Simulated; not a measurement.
# How long does r²SCAN take for Pd3Al?

The system is a crystal of composition Pd3Al. A relaxation of cell and atoms at the r²SCAN level (4 atoms, 14×14×14 k mesh) took 5.5 min, on 1 thread of an AMD EPYC 7R32 (Zen 2). Every run below took under ten minutes.

Starting cell: 4 atoms, space group I4/mmm, edges of 4.666 Å, angles of 128.5°, 128.5° and 75.8°, 15.12 Å³ per atom. Relaxation of cell and atoms, run with an electronic-structure code. Settings: plane waves to 500 eV with PAW; a 14×14×14 k mesh; no spin polarisation. r²SCAN took 5.5 min on 1 thread of an AMD EPYC 7R32 (Zen 2). Result: relaxed volume 14.56 Å³/atom, no gap.

Starting cell: 4 atoms, space group I4/mmm, edges of 4.942 Å, angles of 135.6°, 135.6° and 64.7°, 14.59 Å³ per atom. Relaxation of cell and atoms, run with an electronic-structure code. Settings: plane waves to 420 eV with PAW; a 6×6×6 k mesh; no spin polarisation. PBE took 21 s on 1 thread of an Arm Neoverse V2. Result: relaxed volume 14.92 Å³/atom, no gap.

The r²SCAN run was launched with `dft run input.yaml --threads 1 --pin off --max-ram 2560MiB --backend cpu --events-out ev --progress --plain --runs-dir out`.

Each time is the wall time of a single run on a shared host, where other jobs can slow it. The times of the program are those of a development build of December 2026. The results hold for the settings shown, and need not be converged.
